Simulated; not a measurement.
# Timings for CH3OSe: PBE, CCSD(T) and more

CH3OSe has 6 atoms, and is taken here with a charge of +1 and with spin multiplicity 1. A run at the CCSD(T)/def2-TZVPP level (152 basis functions) finished in 32 s, on 2 threads of an Arm Neoverse V1.

Neighbour distances: C–Se 1.60 Å, O–H 0.96 Å, C–H 1.08 Å. No bond of normal length joins H2O and CHSe, which come within 2.58 Å. Single points, run with an electronic-structure code. Settings: def2-TZVPP (152 functions). Each one ran with 2 threads of an Arm Neoverse V1.

| Method | Energy (hartree) | Correlation energy (hartree) | HOMO–LUMO gap (eV) | Wall time | Notes |
| --- | --- | --- | --- | --- | --- |
| PBE-D4 | −2515.89727 | – | – | 1.2 s |  |
| r²SCAN-D4 | −2516.30668 | – | – | 2.6 s |  |
| B3LYP-D4 | −2516.42432 | – | – | 1.9 s |  |
| PBE0-D4 | −2515.96485 | – | 5.52 | 1.8 s |  |
| ωB97M-V | −2516.20124 | – | – | 5.5 s |  |
| CCSD(T) | −2514.74347 | −0.71867 | – | 32 s | 11 frozen orbitals |

On like hardware and at like settings, r²SCAN-D4 took about 2.0 times as long as PBE-D4, ωB97M-V about 4.4 times and CCSD(T) about 26 times.

The CCSD(T) run was launched with `dft run in.yaml --threads 2 --pin off --events-out ev --progress --plain --max-ram 4352MiB`.

Times are wall-clock times, each measured once on a shared host, where other jobs can slow it. The times of the program are those of a development build of December 2026. Unless noted, its times include a search for a lower state from other starts. Results belong to these settings; their convergence is not shown here.
